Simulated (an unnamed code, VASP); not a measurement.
Cs2GeSe3 at 2 levels of theory: results, times and hardware

The system is a crystal of composition Cs2GeSe3. A relaxation of cell and atoms at the r²SCAN+rVV10 level (6 atoms, 12×12×2 k mesh) took 2.1 h in VASP, with 1 MPI rank on an Intel Xeon.

Starting cell: 6 atoms, space group P-3m1, edges of 3.922, 3.922 and 13.700 Å, angles of 90°, 90° and 120°, 30.41 Å³ per atom. Relaxation of cell and atoms, run with VASP 6.6.1. Settings: plane waves to 550 eV with PAW (Cs_sv, Ge_d, Se); a 12×12×2 k mesh; no spin polarisation. r²SCAN+rVV10 took 2.1 h with 1 MPI rank on an Intel Xeon. Result: relaxed volume 31.22 Å³/atom, no gap.

The time of r²SCAN+rVV10 includes a first relaxation with PBE, which took 28 min.

Starting cell: 6 atoms, space group P-3m1, edges of 4.778, 4.778 and 11.817 Å, angles of 90°, 90° and 120°, 38.93 Å³ per atom. Relaxation of cell and atoms, run with the unnamed code. Settings: plane waves to 420 eV with PAW; a 6×6×2 k mesh; no spin polarisation; PBEsol. Result: relaxed volume 30.41 Å³/atom, no gap.

Each step of the r²SCAN+rVV10 run was launched with:
    mpirun -np 1 vasp_std > vasp.out

Times are wall-clock times, each measured once on a host shared with other jobs, which makes it rough. The unnamed code was a development build of December 2026. The results hold for the settings shown, and need not be converged.
